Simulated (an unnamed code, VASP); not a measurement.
# Pb: results and run times by method

The system is a crystal of composition Pb. A relaxation of cell and atoms at the B3LYP level (2 atoms, 5×5×3 k mesh) finished in 1.9 min in the unnamed code, on one NVIDIA H100 GPU and 2 threads of an AMD EPYC 7R13 (Zen 3).

Starting cell: 2 atoms, space group P6_3/mmc, edges of 3.480, 3.480 and 5.590 Å, angles of 90°, 90° and 120°, 29.31 Å³ per atom. Relaxations of cell and atoms, run with the unnamed code. Settings: no spin polarisation.

| Method | Basis | k mesh | Relaxed volume (Å³/atom) | Gap (eV) | Wall time | Hardware |
| --- | --- | --- | --- | --- | --- | --- |
| PBE | PAW, 420 eV | 6×6×4 | 32.05 | none | 3.4 s | 1 thread, Intel Xeon 6975P-C (Granite Rapids) |
| r²SCAN | PAW, 500 eV | 9×9×5 | 30.90 | none | 18 s | 2 threads, Arm Neoverse V2 |
| HF | PAW, 420 eV | 5×5×3 | 34.80 | none | 1.7 min | 1 × NVIDIA H100 + 2 threads, AMD EPYC 7R13 (Zen 3) |
| B3LYP | PAW, 420 eV | 5×5×3 | 33.81 | none | 1.9 min | 1 × NVIDIA H100 + 2 threads, AMD EPYC 7R13 (Zen 3) |
| PBE0 | PAW, 420 eV | 5×5×3 | 31.07 | none | 38 s | 1 × NVIDIA H100 + 2 threads, AMD EPYC 7R13 (Zen 3) |
| PBEsol0 | PAW, 420 eV | 5×5×3 | 30.00 | none | 25 s | 1 × NVIDIA H100 + 2 threads, AMD EPYC 7R13 (Zen 3) |

No ratio to PBE is drawn for the higher levels, since the runs differ in hardware and settings.

The cell is the same as at the start above. Single points with forces and stress, run with VASP 6.6.1. Settings: plane waves to 520 eV with PAW (Pb_d); no spin polarisation. Each one ran with 1 MPI rank on an Intel Xeon 6975P-C (Granite Rapids).

| Method | k mesh | Gap (eV) | Pressure (GPa) | Notes |
| --- | --- | --- | --- | --- |
| PBE-D3(BJ) | 6×6×4 | none | 2.1 |  |
| r²SCAN | 6×6×4 | none | 3.3 | also fields on a grid |
| HF | 5×5×3 | none | 8.5 |  |
| r²SCANh | 5×5×3 | none | 3.2 |  |

The runs of r²SCAN, HF and r²SCANh include a first step with PBE.

Each step of the r²SCANh run was launched with `mpirun -np 1 vasp_std > vasp.out`.

Times are wall-clock times, each measured once on a host shared with other jobs, which makes it rough. Other jobs may have used the GPU too. The unnamed code was a development build of December 2026, and later builds may differ in speed. Results belong to these settings; their convergence is not shown here.
